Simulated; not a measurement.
# The cost of calculations on C5H3BFN

C5H3BFN (SMILES N#CC1=CBC(F)=C1) has 11 atoms, and is taken here as neutral and with spin multiplicity 1. A run at the r²SCAN-D4/def2-SVP level (127 basis functions) needed 2.9 s, on 2 threads of an Arm Neoverse V2. Every run below took under ten seconds.

Neighbour distances include: C–F 1.34 Å, C–N 1.15 Å, C–C 1.34 to 1.49 Å, B–C 1.57 to 1.58 Å. Single points, run with an electronic-structure code. Each run used 2 threads of an Arm Neoverse V2.
- r²SCAN-D4 (def2-SVP, 127 functions; no search from other starts): 2.9 s; energy −371.20384 hartree, HOMO–LUMO gap 1.50 eV
- HF (STO-3G, 43 functions): 0.24 s; energy −364.82702 hartree

No ratio is drawn from the two times, since the runs differ in settings.

The r²SCAN-D4/def2-SVP run was launched with `dft run input.yaml --threads 2 --pin off --max-ram 5220MiB --events-out events.jsonl --progress --plain --runs-dir runs`.

Times are wall-clock times, each measured once on a host shared with other jobs, which makes it rough. The times of the program are those of a development build of December 2026. Unless noted, its times include a search for a lower state from other starts. Results belong to these settings; their convergence is not shown here.
